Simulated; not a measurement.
SiNH4Te at 6 levels of theory: results, times and hardware

SiNH4Te has 7 atoms, and is taken here with a charge of +1 and with spin multiplicity 1. A run at the CCSD(T)/def2-TZVPP level (179 basis functions) needed 48 s, on 2 threads of an Arm Neoverse V2. Every run below took under a minute.

Neighbour distances include: Si–Te 2.39 Å, Si–N 1.65 Å, Te–H 1.66 Å, Si–H 1.47 Å. Single points, run with an electronic-structure code. Settings: def2-TZVPP (179 functions); core potential. Each one ran with 2 threads of an Arm Neoverse V2.

Method     Energy (hartree)  Correlation energy (hartree)  HOMO–LUMO gap (eV)  Wall time  Notes
PBE-D4     −614.26391        –                             –                   1.7 s
r²SCAN-D4  −614.53082        –                             –                   3.3 s
B3LYP-D4   −614.60357        –                             –                   2.2 s
PBE0-D4    −614.31042        –                             5.20                2.2 s
ωB97M-V    −614.40453        –                             –                   7.5 s
CCSD(T)    −613.34708        −0.80301                      –                   48 s       10 frozen orbitals

On like hardware and at like settings, r²SCAN-D4 took about 1.9 times as long as PBE-D4, ωB97M-V about 4.4 times and CCSD(T) about 28 times.

The CCSD(T) run was launched with:
    dft run in.yaml --threads 2 --pin off --events-out ev --progress --plain --max-ram 4352MiB

Each time is the wall time of a single run on a shared host, where other jobs can slow it. The times of the program are those of a development build of December 2026. Unless noted, its times include a search for a lower state from other starts. The results hold for the settings shown, and need not be converged.
